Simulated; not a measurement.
What PBEsol and r²SCAN cost for Ba2PtAu

The system is a crystal of composition Ba2PtAu. A run at the r²SCAN level (4 atoms, 8×8×8 k mesh) took 4.8 min, on 1 thread of an Arm Neoverse N1. Every run below took under five minutes.

Cell: 4 atoms, space group Amm2, edges of 4.457, 4.778 and 6.417 Å, angles of 90°, 110.3° and 90°, 32.03 Å³ per atom. Single points with forces, stress, Bader charges and fields on a grid, computed with an electronic-structure code. Settings: an 8×8×8 k mesh; no spin polarisation. Each one ran with 1 thread of an Arm Neoverse N1.

Method  Basis        Gap (eV)  Pressure (GPa)  Largest force (eV/Å)  Wall time
PBEsol  PAW, 420 eV  none      −2.7            0.130                 1.9 min
r²SCAN  PAW, 500 eV  none      −0.6            0.056                 4.8 min

No ratio is drawn from the two times, since the runs differ in settings.

The r²SCAN run was launched with:
    dft run input.yaml --threads 1 --pin off --max-ram 2560MiB --backend cpu --events-out ev --progress --plain --runs-dir out

Times are wall-clock times, each measured once on a host shared with other jobs, which makes it rough. The times of the program are those of a development build of December 2026. The results hold for the settings shown, and need not be converged.
